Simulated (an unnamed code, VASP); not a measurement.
# K8Mg7F25 at 2 levels of theory: results, times and hardware

The system is a supercell of composition K8Mg7F25. A run at the HSE06 level (40 atoms, 1×1×1 shifted k mesh) finished in 10 s in the unnamed code, on one NVIDIA GB200 GPU and 8 threads of an Arm Neoverse V2.

Cell: 40 atoms, edges of 7.983 Å, angles of 90°, 12.72 Å³ per atom. Single point with forces, populations and analysis of states, computed with the unnamed code. Settings: plane waves to 420 eV with PAW; a 1×1×1 shifted k mesh; spin-polarised; symmetry off; total moment held. HSE06 took 10 s on one NVIDIA GB200 GPU and 8 threads of an Arm Neoverse V2. Result: gap 1.69 eV, largest force 0.199 eV/Å, net moment 1.00 μB.

At one k point in this cell, the results of HSE06 may be off.

The cell is the same as above. Single point with forces, stress, populations and fields on a grid, run with VASP 6.6.1. Settings: plane waves to 520 eV with PAW (F, K_sv, Mg); a 1×1×1 shifted k mesh; spin-polarised; symmetry off; total moment held; PBEsol with 1 MPI rank on an Intel Xeon Platinum 8259CL (Cascade Lake). Result: pressure 0.8 GPa, largest force 0.038 eV/Å, net moment 1.00 μB.

The HSE06 run was launched with `dft run in.yaml --threads 8 --pin off --max-ram 118750MiB --runs-dir r --events-out ev --progress --plain --backend cuda --devices 0, --max-vram 170GiB`.

Each time is the wall time of a single run on a shared host, where other jobs can slow it. Other jobs may have used the GPU too. The unnamed code was a development build of December 2026, and later builds may differ in speed. With spin, its times can include a search for a lower state. Gaps lie between the cell's highest filled and lowest empty level on the k mesh. The 1×1×1 mesh is coarse, and a denser one would cost more. Some runs may not have reached the lowest state. Results belong to these settings; their convergence is not shown here.
